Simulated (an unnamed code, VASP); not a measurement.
# Timings for La2MoO6: PBE and HSE06

The system is a crystal of composition La2MoO6. A run at the HSE06 level (9 atoms, 3×3×3 k mesh) took 23 min in VASP, with 4 MPI ranks on an Intel Xeon Platinum 8375C (Ice Lake).

Starting cell: 9 atoms, space group I-42m, edges of 8.502 Å, angles of 152.2°, 152.2° and 39.8°, 14.85 Å³ per atom. Relaxation of cell and atoms, run with the unnamed code. Settings: plane waves to 420 eV with PAW; a 6×6×6 k mesh; no spin polarisation; PBE. Result: relaxed volume 16.79 Å³/atom, gap 3.61 eV.

Another cell: 9 atoms, space group I-42m, edges of 4.128, 4.128 and 8.582 Å, angles of 76.1°, 76.1° and 90°, 15.28 Å³ per atom. Single point with forces and stress, run with VASP 6.6.1. Settings: plane waves to 520 eV with PAW (La, Mo_sv, O); a 3×3×3 k mesh; no spin polarisation. HSE06 (PRECFOCK = Fast) took 23 min with 4 MPI ranks on an Intel Xeon Platinum 8375C (Ice Lake). Result: gap 4.26 eV, pressure 6.8 GPa, largest force 1.851 eV/Å.

The forces show that the atoms are well away from equilibrium. The time of HSE06 includes a first step with PBE, which took 41 s.

Each step of the HSE06 run was launched with `mpirun -np 4 vasp_std > vasp.out`.

Times are wall-clock times, each measured once on a host shared with other jobs, which makes it rough. The unnamed code was a development build of December 2026. Gaps are read on the k mesh, which can miss the band edges. Results belong to these settings; their convergence is not shown here.
